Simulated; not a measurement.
# What PBEsol and r²SCAN cost for Ta35SiN59

The system is a supercell of composition Ta35SiN59 with a charge of −1 per cell. A run at the r²SCAN level (95 atoms, 1×1×1 k mesh) took 44 s, on 8 threads of an AMD EPYC 7R13 (Zen 3). Every run below took under a minute.

Cell: 95 atoms, edges of 11.632, 10.924 and 10.235 Å, angles of 90°, 90° and 110.8°, 12.80 Å³ per atom. Single points with forces, computed with an electronic-structure code. Settings: a 1×1×1 k mesh; spin-polarised; total moment held. Hardware for each run: 8 threads of an AMD EPYC 7R13 (Zen 3).
- PBEsol (plane waves to 420 eV with PAW (an earlier set); started from an earlier run): 11 s; gap 0.20 eV, largest force 0.030 eV/Å, net moment 1.00 μB
- r²SCAN (plane waves to 500 eV with PAW (an earlier set)): 44 s; gap 0.30 eV, largest force 0.283 eV/Å, net moment 1.00 μB

No ratio is drawn from the two times, since the runs differ in settings.

The r²SCAN run was launched with `dft run input.yaml --threads 8 --pin off --max-ram 19783MiB --backend cpu --events-out ev --progress --plain --runs-dir out`.

Each time is the wall time of a single run on a shared host, where other jobs can slow it. The program was a development build of December 2026, and later builds may differ in speed. With spin, its times can include a search for a lower state. Gaps lie between the cell's highest filled and lowest empty level on the k mesh. The results hold for the settings shown, and need not be converged.
